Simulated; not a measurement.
# CH6NSi: results and run times by method

CH6NSi (SMILES NC[SiH2-]) has 9 atoms, and is taken here with a charge of −1 and with spin multiplicity 1. A run at the CCSD(T)/def2-TZVPPD level (224 basis functions) needed 86 s, on 2 threads of an Arm Neoverse V2. Every run below took under five minutes.

Neighbour distances include: Si–C 1.96 Å, C–N 1.49 Å, Si–H 1.55 Å, N–H 1.02 Å. Single points, run with an electronic-structure code. Settings: def2-TZVPPD (224 functions). Hardware for each run: 2 threads of an Arm Neoverse V2.

| Method | Energy (hartree) | Correlation energy (hartree) | HOMO–LUMO gap (eV) | Wall time | Notes |
| --- | --- | --- | --- | --- | --- |
| PBE-D4 | −385.71827 | – | – | 2.9 s |  |
| r²SCAN-D4 | −385.90128 | – | – | 5.5 s |  |
| B3LYP-D4 | −386.02851 | – | – | 4.4 s |  |
| PBE0-D4 | −385.75391 | – | 3.97 | 3.8 s |  |
| ωB97M-V | −385.91148 | – | – | 13 s |  |
| CCSD(T) | −385.34469 | −0.60666 | – | 86 s | 7 frozen orbitals |

On like hardware and at like settings, r²SCAN-D4 took about 1.9 times as long as PBE-D4, ωB97M-V about 4.4 times and CCSD(T) about 30 times. The highest filled level lies above zero in at least one run, where the extra charge is then held only by the finite basis.

The CCSD(T) run was launched with `dft run in.yaml --threads 2 --pin off --events-out ev --progress --plain --max-ram 4352MiB`.

Each time is the wall time of a single run on a host shared with other jobs, which makes it rough. The program was a development build of December 2026, and later builds may differ in speed. Unless noted, its times include a search for a lower state from other starts. The results hold for the settings shown, and need not be converged.
